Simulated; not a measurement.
What r²SCAN and CCSD(T) cost for C5H10OS

C5H10OS (SMILES CSCCC(C)=O) has 17 atoms, and is taken here as neutral and with spin multiplicity 1. A run at the CCSD(T)/def2-SVP level (152 basis functions) needed 29 s, on 4 threads of an Arm Neoverse V2. Every run below took under a minute.

Neighbour distances: C–S 1.82 to 1.83 Å, C–O 1.21 Å, C–C 1.51 to 1.53 Å, C–H 1.10 to 1.11 Å. Single points, computed with an electronic-structure code. Each run used 4 threads of an Arm Neoverse V2.

Method   Basis                       Energy (hartree)  Correlation energy (hartree)  Wall time  Notes
MP2      def2-TZVPP (368 functions)  −668.93107        −1.26072                      8.4 s      11 frozen orbitals
CCSD(T)  def2-SVP (152 functions)    −668.34905        −1.12470                      29 s       11 frozen orbitals

No cost ratio is given, since the runs differ in settings.

Another geometry was used too. Neighbour distances: C–S 1.81 to 1.82 Å, C–O 1.20 Å, C–C 1.51 to 1.52 Å, C–H 1.08 to 1.09 Å. Single point, run with an electronic-structure code. Settings: def2-SVP (152 functions); no search from other starts. r²SCAN-D4 took 1.7 s on 4 threads of an Arm Neoverse V2. Result: energy −669.45303 hartree.

The CCSD(T)/def2-SVP run was launched with:
    dft run input.yaml --threads 4 --pin off --max-ram 7830MiB --events-out events.jsonl --progress --plain --runs-dir runs

Each time is the wall time of a single run on a host shared with other jobs, which makes it rough. The program was a development build of December 2026, and later builds may differ in speed. Unless noted, its times include a search for a lower state from other starts. Results belong to these settings; their convergence is not shown here.
